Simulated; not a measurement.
# Timings for C2H8GeO2Si: r²SCAN, CCSD(T) and more

C2H8GeO2Si (SMILES C[O][GeH2][SiH2]C=O) has 14 atoms, and is taken here as neutral and with spin multiplicity 1. A run at the CCSD(T)/def2-SVP level (146 basis functions) finished in 2.1 min, on 2 threads of an Intel Xeon at 2.5 GHz (Skylake/Cascade Lake).

Neighbour distances include: Ge–Si 2.42 Å, Ge–O 1.79 Å, Si–C 1.95 Å, C–O 1.21 to 1.41 Å. Single points, computed with an electronic-structure code. Hardware for each run: 2 threads of an Intel Xeon at 2.5 GHz (Skylake/Cascade Lake).
- MP2 (def2-TZVPP, 326 functions; 18 frozen orbitals): 56 s; energy −2595.68339 hartree, correlation energy −1.17770 hartree
- CCSD(T) (def2-SVP, 146 functions; 18 frozen orbitals): 2.1 min; energy −2594.91352 hartree, correlation energy −1.05063 hartree

No cost ratio is given, since the runs differ in settings.

Another geometry was used too. Neighbour distances include: Ge–Si 2.36 Å, Ge–O 1.77 Å, Si–C 1.92 Å, C–O 1.21 to 1.41 Å. Single point, computed with an electronic-structure code. Settings: def2-SVP (146 functions); no search from other starts. r²SCAN-D4 took 8.4 s on 2 threads of an Intel Xeon at 2.5 GHz (Skylake/Cascade Lake). Result: energy −2597.25446 hartree, HOMO–LUMO gap 3.32 eV.

The CCSD(T)/def2-SVP run was launched with `dft run input.yaml --threads 2 --pin off --max-ram 5220MiB --events-out events.jsonl --progress --plain --runs-dir runs`.

Each time is the wall time of a single run on a shared host, where other jobs can slow it. The program was a development build of December 2026, and later builds may differ in speed. Unless noted, its times include a search for a lower state from other starts. Results belong to these settings; their convergence is not shown here.
